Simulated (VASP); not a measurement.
# How long does r²SCAN take for TbSe?

The system is a crystal of composition TbSe. A run at the r²SCAN+U level (2 atoms, 6×6×6 k mesh) finished in 4.0 min in VASP, with 1 MPI rank on an Intel Xeon Platinum 8488C (Sapphire Rapids). Every run below took under ten minutes.

Cell: 2 atoms, space group Pm-3m, edges of 3.479 Å, angles of 90°, 21.05 Å³ per atom. Single points with populations, run with VASP 6.6.1. Settings: spin-polarised. Each run used 1 MPI rank on an Intel Xeon Platinum 8488C (Sapphire Rapids).
- PBE (plane waves to 600 eV with PAW (Se, Tb); 8×8×8 mesh): 5.6 min; no gap, pressure 7.2 GPa, net moment 6.18 μB
- r²SCAN+U (plane waves to 800 eV with PAW (Se, Tb); 6×6×6 mesh; U = 1 eV on Tb; also fields on a grid): 4.0 min; no gap, pressure 5.9 GPa, net moment 6.73 μB

No ratio is drawn from the two times, since the runs differ in settings. The time of r²SCAN+U includes a first step with PBE, which took 59 s.

Each step of the r²SCAN+U run was launched with `mpirun -np 1 vasp_std > vasp.out`.

Each time is the wall time of a single run on a host shared with other jobs, which makes it rough. Some runs may not have reached the lowest state. The results hold for the settings shown, and need not be converged.
